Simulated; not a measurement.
# Timings for Ti36O71: PBE and r²SCAN

The system is a supercell of composition Ti36O71 with a charge of +1 per cell. A run at the r²SCAN level (107 atoms, 1×1×1 k mesh) finished in 5.1 s, on one NVIDIA H100 GPU and 4 threads of an AMD EPYC 7R13 (Zen 3).

Cell: 107 atoms, edges of 11.396, 11.396 and 11.091 Å, angles of 110°, 110° and 90°, 11.78 Å³ per atom. Single points with forces, computed with an electronic-structure code. Settings: spin-polarised; total moment held. Each run used one NVIDIA H100 GPU and 4 threads of an AMD EPYC 7R13 (Zen 3).
- PBE (plane waves to 420 eV with PAW (an earlier set); 2×2×2 shifted mesh; started from an earlier run; also populations, field gradients and analysis of states): 32 s; gap 0.03 eV, largest force 0.091 eV/Å, net moment 1.00 μB
- r²SCAN (plane waves to 500 eV with PAW (an earlier set); 1×1×1 mesh): 5.1 s; gap 0.11 eV, largest force 0.133 eV/Å, net moment 1.00 μB

No cost ratio is given, since the runs differ in settings.

Times are wall-clock times, each measured once on a host shared with other jobs, which makes it rough. Other jobs may have used the GPU too. The times of the program are those of a development build of December 2026. With spin, its times can include a search for a lower state. Gaps lie between the cell's highest filled and lowest empty level on the k mesh. Some runs may not have reached the lowest state. The results hold for the settings shown, and need not be converged.
